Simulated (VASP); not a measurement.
What LDA and r²SCAN cost for AsN

The system is a crystal of composition AsN. A run at the r²SCAN level (2 atoms, 12×12×12 k mesh) took 2.6 min in VASP, with 1 MPI rank on an Intel Xeon Platinum 8259CL (Cascade Lake). Every run below took under five minutes.

Cell: 2 atoms, space group Fm-3m, edges of 3.359 Å, angles of 60°, 13.40 Å³ per atom. Single points, run with VASP 6.6.1. Each one ran with 1 MPI rank on an Intel Xeon Platinum 8259CL (Cascade Lake).

Method  Basis                k mesh    Gap (eV)  Pressure (GPa)  Wall time  Notes
LDA     PAW (As, N), 600 eV  7×7×7     0.44      −21.0           37 s       spin-polarised; also populations
r²SCAN  PAW (As, N), 660 eV  12×12×12  0.15      −16.3           2.6 min    no spin polarisation

No cost ratio is given, since the runs differ in settings. The time of r²SCAN includes a first step with PBE, which took 38 s.

Each step of the r²SCAN run was launched with:
    mpirun -np 1 vasp_std > vasp.out

Each time is the wall time of a single run on a shared host, where other jobs can slow it. Gaps are read on the k mesh, which can miss the band edges. The results hold for the settings shown, and need not be converged.
